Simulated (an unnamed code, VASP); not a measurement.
# Ni12Ge12: results and run times by method

The system is a slab of composition Ni12Ge12. A relaxation of the atoms at the r²SCAN+rVV10 level (24 atoms, 10×10×1 k mesh) needed 15 min in the unnamed code, on 4 threads of an Intel Xeon Platinum 8488C (Sapphire Rapids).

Starting cell: 24 atoms, edges of 5.327, 5.764 and 22.571 Å, angles of 90°. Relaxation of the atoms, run with the unnamed code. Settings: plane waves to 500 eV with PAW (an earlier set); a 10×10×1 k mesh; no spin polarisation. r²SCAN+rVV10 took 15 min on 4 threads of an Intel Xeon Platinum 8488C (Sapphire Rapids). Result: no gap.

Another structure of this composition: 24 atoms, edges of 5.344, 5.783 and 22.600 Å, angles of 90°. Single point with forces and stress, computed with VASP 6.6.1. Settings: plane waves to 520 eV with PAW (Ge_d, Ni); an 8×8×1 k mesh; no spin polarisation; PBE-D3(BJ) with 1 MPI rank on an Intel Xeon. Result: no gap, largest force 0.023 eV/Å.

The r²SCAN+rVV10 run was launched with `dft run input.yaml --threads 4 --pin off --max-ram 12288MiB --backend cpu --events-out ev --progress --plain --runs-dir out`.

Each time is the wall time of a single run on a shared host, where other jobs can slow it. The unnamed code was a development build of December 2026, and later builds may differ in speed. The results hold for the settings shown, and need not be converged.
